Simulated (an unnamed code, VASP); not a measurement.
# What r²SCAN cost for AuB9N9

The system is a slab of composition AuB9N9. A relaxation of the atoms at the r²SCAN level (19 atoms, 2×2×1 k mesh) needed 5.7 min in the unnamed code, on 4 threads of an Arm Neoverse V2.

Starting cell: 19 atoms, edges of 7.530, 7.530 and 11.000 Å, angles of 90°, 90° and 120°. Relaxation of the atoms, run with the unnamed code. Settings: plane waves to 500 eV with PAW (an earlier set); a 2×2×1 k mesh; spin-polarised. r²SCAN took 5.7 min on 4 threads of an Arm Neoverse V2. Result: gap 1.34 eV, net moment 1.00 μB.

Cell: 19 atoms, edges of 7.530, 7.530 and 11.000 Å, angles of 90°, 90° and 120°. Its atoms' positions may differ from those above. Single point with forces, stress, populations and fields on a grid, run with VASP 6.6.1. Settings: plane waves to 520 eV with PAW (Au, B, N); a 2×2×1 k mesh; spin-polarised; PBE. Result: gap 0.63 eV, largest force 0.025 eV/Å, net moment 1.00 μB.

The r²SCAN run was launched with `dft run input.yaml --threads 4 --pin off --max-ram 10240MiB --backend cpu --events-out ev --progress --plain --runs-dir out`.

Times are wall-clock times, each measured once on a shared host, where other jobs can slow it. The unnamed code was a development build of December 2026, and later builds may differ in speed. Gaps lie between the cell's highest filled and lowest empty level on the k mesh. The results hold for the settings shown, and need not be converged.
